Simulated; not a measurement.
# The cost of calculations on Ge3N4

The system is a crystal of composition Ge3N4. A run at the HSE06 level (14 atoms, 4×4×4 k mesh) took 77 s, on one NVIDIA H100 GPU and 2 threads of an AMD EPYC 7R13 (Zen 3). Every run below took under five minutes.

Cell: 14 atoms, space group I-43d, edges of 5.894 Å, angles of 109.5°, 11.26 Å³ per atom. Single points with forces, stress and bands on a path, run with an electronic-structure code. Settings: no spin polarisation. Each one ran with one NVIDIA H100 GPU and 2 threads of an AMD EPYC 7R13 (Zen 3).
- PBE (plane waves to 420 eV with PAW; 6×6×6 mesh; also fields on a grid): 7.6 s; gap 1.92 eV, pressure 6.9 GPa, largest force 0.091 eV/Å
- r²SCAN (plane waves to 500 eV with PAW; 6×6×6 mesh; also fields on a grid): 8.0 s; gap 2.39 eV, pressure 0.0 GPa, largest force 0.001 eV/Å
- HSE06 (plane waves to 420 eV with PAW; 4×4×4 mesh): 77 s; gap 3.43 eV, pressure −0.9 GPa, largest force 0.020 eV/Å
- PBE0 (plane waves to 420 eV with PAW; 4×4×4 mesh): 77 s; gap 4.15 eV, pressure −1.1 GPa, largest force 0.021 eV/Å

No ratio to PBE is drawn for r²SCAN, HSE06 or PBE0, since the runs differ in settings.

Starting cell: 14 atoms, space group I-43d, edges of 5.958 Å, angles of 109.5°, 11.63 Å³ per atom. Relaxations of cell and atoms, run with an electronic-structure code. Further output: fields on a grid. Settings: a 6×6×6 k mesh; no spin polarisation. Each run used one NVIDIA H100 GPU and 2 threads of an AMD EPYC 7R13 (Zen 3).
- PBEsol (plane waves to 420 eV with PAW): 14 s; relaxed volume 11.29 Å³/atom, gap 1.85 eV
- r²SCAN (plane waves to 500 eV with PAW): 13 s; relaxed volume 11.26 Å³/atom, gap 2.39 eV

No ratio is drawn from the two times, since the runs differ in settings.

Times are wall-clock times, each measured once on a host shared with other jobs, which makes it rough. Other jobs may have used the GPU too. The program was a development build of December 2026, and later builds may differ in speed. Gaps are read on the k mesh, which can miss the band edges. The results hold for the settings shown, and need not be converged.
